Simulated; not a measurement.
# The cost of calculations on InGeOF3

InGeOF3 has 6 atoms, and is taken here as neutral and with spin multiplicity 1. A run at the r²SCAN-D4/def2-SVP level (114 basis functions) finished in 2.2 s, on 2 threads of an Intel Xeon Platinum 8375C (Ice Lake). Every run below took under ten seconds.

Neighbour distances: Ge–F 2.03 Å, Ge–O 1.91 Å, O–F 1.41 Å. No bond of normal length joins GeOF3 and In, which come within 2.53 Å. Single points, run with an electronic-structure code. Each one ran with 2 threads of an Intel Xeon Platinum 8375C (Ice Lake).

| Method | Basis | Energy (hartree) | HOMO–LUMO gap (eV) | Wall time | Notes |
| --- | --- | --- | --- | --- | --- |
| r²SCAN-D4 | def2-SVP (114 functions) | −2641.26921 | 4.23 | 2.2 s | no search from other starts; core potential |
| HF | STO-3G (65 functions) | −8102.52630 | – | 1.1 s |  |

No cost ratio is given, since the runs differ in settings.

The r²SCAN-D4/def2-SVP run was launched with `dft run input.yaml --threads 2 --pin off --max-ram 4350MiB --events-out events.jsonl --progress --plain --runs-dir runs`.

Times are wall-clock times, each measured once on a shared host, where other jobs can slow it. The program was a development build of December 2026, and later builds may differ in speed. Unless noted, its times include a search for a lower state from other starts. Results belong to these settings; their convergence is not shown here.
